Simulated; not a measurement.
The cost of calculations on CdSn

The system is a crystal of composition CdSn. A relaxation of cell and atoms at the r²SCAN level (4 atoms, 6×6×4 k mesh) finished in 57 s, on 1 thread of an AMD EPYC 7R43 (Zen 3). Every run below took under a minute.

Starting cell: 4 atoms, space group P6_3/mmc, edges of 4.262, 4.262 and 5.162 Å, angles of 90°, 90° and 120°, 20.30 Å³ per atom. Relaxation of cell and atoms, run with an electronic-structure code. Settings: plane waves to 500 eV with PAW; a 6×6×4 k mesh; no spin polarisation. r²SCAN took 57 s on 1 thread of an AMD EPYC 7R43 (Zen 3). Result: relaxed volume 26.71 Å³/atom, no gap.

Starting cell: 4 atoms, space group P6_3/mmc, edges of 4.243, 4.243 and 5.123 Å, angles of 90°, 90° and 120°, 19.96 Å³ per atom. Relaxation of cell and atoms, computed with an electronic-structure code. Settings: plane waves to 420 eV with PAW; a 6×6×4 k mesh; no spin polarisation. PBEsol took 28 s on 1 thread of an Arm Neoverse V2. Result: relaxed volume 25.88 Å³/atom, no gap.

The r²SCAN run was launched with:
    dft run input.yaml --threads 1 --pin off --max-ram 2560MiB --backend cpu --events-out ev --progress --plain --runs-dir out

Times are wall-clock times, each measured once on a shared host, where other jobs can slow it. The times of the program are those of a development build of December 2026. Results belong to these settings; their convergence is not shown here.
